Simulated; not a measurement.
# How long does PBE0 take for SnH5ClF2?

SnH5ClF2 has 9 atoms, and is taken here as neutral and with spin multiplicity 1. A run at the PBE0-D4/def2-SVP level (97 basis functions) took 4.1 s, on 8 threads of an Intel Xeon 6975P-C (Granite Rapids). Every run below took under a minute.

Neighbour distances at the start: Sn–Cl 2.41 Å, Sn–H 1.72 to 1.73 Å, F–H 0.92 Å. No bond of normal length joins SnH3Cl, HF and HF, which come within 2.17 Å. Geometry optimisation, run with an electronic-structure code. Settings: def2-SVP (97 functions); core potential. revPBE-D4 took 13 s on 2 threads of an Arm Neoverse V1. Result: energy −876.81002 hartree, dipole 2.15 D.

Another geometry was used too. Neighbour distances include: Sn–Cl 2.55 Å, Sn–F 2.42 Å, Sn–H 1.70 to 1.73 Å, Cl–H 1.35 Å. No bond of normal length joins SnH4ClF and HF, which come within 1.22 Å. The geometry need not be a minimum. Single point with forces, computed with an electronic-structure code. Settings: def2-SVP (97 functions); no search from other starts; core potential. PBE0-D4 took 4.1 s on 8 threads of an Intel Xeon 6975P-C (Granite Rapids). Result: energy −876.54660 hartree.

The PBE0-D4 run was launched with `dft run in.yaml --threads 8 --pin off --events-out ev --progress --plain --max-ram 19148MiB`.

Times are wall-clock times, each measured once on a shared host, where other jobs can slow it. The program was a development build of December 2026, and later builds may differ in speed. Unless noted, its times include a search for a lower state from other starts. The results hold for the settings shown, and need not be converged.
